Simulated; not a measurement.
What PBE and CCSD(T) cost for Au3H3

Au3H3 has 6 atoms, and is taken here as neutral and with spin multiplicity 1. A run at the CCSD(T)/def2-TZVP level (138 basis functions) took 2.8 min, on 2 threads of an Arm Neoverse V2, building on an earlier run. Every run below took under five minutes.

Neighbour distances: Au–Au 2.68 Å, Au–H 1.57 Å. Single points, computed with an electronic-structure code. Settings: def2-TZVP (138 functions); no search from other starts; core potential; started from an earlier run. Hardware for each run: 2 threads of an Arm Neoverse V2.

Method     Energy (hartree)  Correlation energy (hartree)  HOMO–LUMO gap (eV)  Wall time  Notes
LDA        −408.46372        –                             3.14                1.6 s
PBE-D4     −409.17910        –                             3.13                3.7 s      also forces
B97M-V     −408.99914        –                             3.28                15 s
r²SCAN-D4  −409.23254        –                             3.47                7.0 s
HSE06-D4   −409.02103        –                             4.01                4.1 s
PBE0-D4    −409.02217        –                             4.74                3.7 s
ωB97M-V    −408.74219        –                             8.35                17 s
B2PLYP     −408.44044        –                             –                   7.5 s      no frozen orbitals
RPA@PBE    −407.78828        −1.78696                      –                   8.0 s      no frozen orbitals
CCSD(T)    −407.40447        −1.32743                      –                   2.8 min    no frozen orbitals

No ratio to PBE-D4 is drawn for the higher levels, since the runs differ in settings.

The CCSD(T) run was launched with:
    dft run in.yaml --threads 2 --pin off --events-out ev --progress --plain --max-ram 4352MiB

Each time is the wall time of a single run on a shared host, where other jobs can slow it. The times of the program are those of a development build of December 2026. The results hold for the settings shown, and need not be converged.
